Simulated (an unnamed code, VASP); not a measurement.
# What r²SCAN cost for K3GaF6

The system is a crystal of composition K3GaF6. A relaxation of cell and atoms at the r²SCAN+rVV10 level (10 atoms, 6×6×6 k mesh) took 46 s in the unnamed code, on 4 threads of an AMD EPYC 9R14 (Zen 4).

Starting cell: 10 atoms, space group I4/mmm, edges of 6.303 Å, angles of 119.8°, 119.8° and 90.3°, 17.75 Å³ per atom. Relaxation of cell and atoms, run with the unnamed code. Further output: fields on a grid. Settings: plane waves to 500 eV with PAW; a 6×6×6 k mesh; no spin polarisation. r²SCAN+rVV10 took 46 s on 4 threads of an AMD EPYC 9R14 (Zen 4). Result: relaxed volume 17.16 Å³/atom, gap 5.96 eV.

The cell is the same as at the start above. Single point with forces and stress, run with VASP 6.6.1. Settings: plane waves to 600 eV with PAW (F, Ga_d, K_sv); a 6×6×6 k mesh; no spin polarisation; PBEsol. Result: gap 5.34 eV, pressure 0.1 GPa, largest force 0.065 eV/Å.

The r²SCAN+rVV10 run was launched with `dft run input.yaml --threads 4 --pin off --max-ram 4608MiB --backend cpu --events-out ev --progress --plain --runs-dir out`.

Each time is the wall time of a single run on a shared host, where other jobs can slow it. The times of the unnamed code are those of a development build of December 2026. Gaps are read on the k mesh, which can miss the band edges. The results hold for the settings shown, and need not be converged.
